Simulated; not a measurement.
# Timings for C3H9Bi: PBE, PBE0 and more

C3H9Bi has 13 atoms, and is taken here as neutral and with spin multiplicity 3, which need not be its ground state. A run at the PBE0-D4/def2-TZVP level (197 basis functions) finished in 5.5 s, on 4 threads of an Arm Neoverse V2.

Neighbour distances: C–Bi 2.31 Å, C–C 1.52 Å, Bi–H 1.80 Å, C–H 1.10 to 1.11 Å. Single points, run with an electronic-structure code. Settings: def2-TZVP (197 functions); unrestricted; no search from other starts; core potential. Each one ran with 4 threads of an Arm Neoverse V2.

| Method | Energy (hartree) | Wall time | Notes |
| --- | --- | --- | --- |
| PBE-D4 | −334.09175 | 3.2 s | started from an earlier run |
| r²SCAN-D4 | −334.25666 | 7.5 s | started from an earlier run |
| PBE0-D4 | −334.08761 | 5.5 s |  |

No ratio to PBE-D4 is drawn for r²SCAN-D4 or PBE0-D4, because of different settings or a start from an earlier run.

The PBE0-D4 run was launched with `dft run in.yaml --threads 4 --pin off --events-out ev --progress --plain --max-ram 3916MiB`.

Times are wall-clock times, each measured once on a host shared with other jobs, which makes it rough. The times of the program are those of a development build of December 2026. The results hold for the settings shown, and need not be converged.
